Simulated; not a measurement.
How long does r²SCAN take for Al2SiH5F?

Al2SiH5F has 9 atoms, and is taken here as neutral and with spin multiplicity 1. A run at the r²SCAN-D4/def2-SVP level (93 basis functions) finished in 5.1 s, on 1 thread of an Intel Xeon at 2.5 GHz (Skylake/Cascade Lake). Every run below took under ten seconds.

Neighbour distances include: Al–Si 2.61 Å, Al–Al 2.58 Å, Al–F 1.67 Å, Si–H 1.51 to 1.52 Å. Single points, computed with an electronic-structure code. Each one ran with 1 thread of an Intel Xeon at 2.5 GHz (Skylake/Cascade Lake).

Method     Basis                    Energy (hartree)  Wall time  Notes
r²SCAN-D4  def2-SVP (93 functions)  −876.67619        5.1 s      no search from other starts
HF         STO-3G (37 functions)    −864.39605        0.63 s

No cost ratio is given, since the runs differ in settings.

The r²SCAN-D4/def2-SVP run was launched with:
    dft run input.yaml --threads 1 --pin off --max-ram 2610MiB --events-out events.jsonl --progress --plain --runs-dir runs

Times are wall-clock times, each measured once on a host shared with other jobs, which makes it rough. The program was a development build of December 2026, and later builds may differ in speed. Unless noted, its times include a search for a lower state from other starts. Results belong to these settings; their convergence is not shown here.
